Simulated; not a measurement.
# What MP2 and CCSD(T) cost for B2N2H8

B2N2H8 has 12 atoms, and is taken here as neutral and with spin multiplicity 1. A run at the CCSD(T)/def2-SVP level (96 basis functions) finished in 4.2 s, on 2 threads of an Arm Neoverse V2.

Neighbour distances: B–N 1.44 to 1.58 Å, B–B 1.99 Å, N–H 1.01 to 1.02 Å, B–H 1.21 to 1.29 Å. Single points, run with an electronic-structure code. Each run used 2 threads of an Arm Neoverse V2.
- MP2 (def2-TZVPP, 236 functions; 4 frozen orbitals): 3.3 s; energy −163.72673 hartree, correlation energy −0.68122 hartree
- CCSD(T) (def2-SVP, 96 functions; 4 frozen orbitals): 4.2 s; energy −163.48127 hartree, correlation energy −0.62004 hartree

No ratio is drawn from the two times, since the runs differ in settings.

The CCSD(T)/def2-SVP run was launched with `dft run input.yaml --threads 2 --pin off --max-ram 5220MiB --events-out events.jsonl --progress --plain --runs-dir runs`.

Each time is the wall time of a single run on a host shared with other jobs, which makes it rough. The times of the program are those of a development build of December 2026. Unless noted, its times include a search for a lower state from other starts. Results belong to these settings; their convergence is not shown here.
